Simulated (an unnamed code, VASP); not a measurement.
# MgGe64: results and run times by method

The system is a supercell of composition MgGe64. A run at the HSE06 level (65 atoms, 1×1×1 shifted k mesh) needed 63 s in the unnamed code, on one NVIDIA GB300 GPU and 8 threads of an Arm Neoverse V2.

Cell: 65 atoms, edges of 11.351 Å, angles of 90°, 22.50 Å³ per atom. Single point with forces, populations and analysis of states, computed with the unnamed code. Settings: plane waves to 420 eV with PAW; a 1×1×1 shifted k mesh; no spin polarisation; symmetry off. HSE06 took 63 s on one NVIDIA GB300 GPU and 8 threads of an Arm Neoverse V2. Result: largest force 0.089 eV/Å.

At one k point in this cell, the results of HSE06 may be off.

The cell is the same as above. Single point with forces, stress and fields on a grid, computed with VASP 6.6.1. Settings: plane waves to 410 eV with PAW (Ge_d, Mg); a 1×1×1 shifted k mesh; no spin polarisation; symmetry off. PBEsol result: pressure 0.9 GPa, largest force 0.030 eV/Å.

The HSE06 run was launched with `dft run in.yaml --threads 8 --pin off --max-ram 118750MiB --runs-dir r --events-out ev --progress --plain --backend cuda --devices 0,`.

Each time is the wall time of a single run on a host shared with other jobs, which makes it rough. Other jobs may have used the GPU too. The unnamed code was a development build of December 2026, and later builds may differ in speed. Results belong to these settings; their convergence is not shown here.
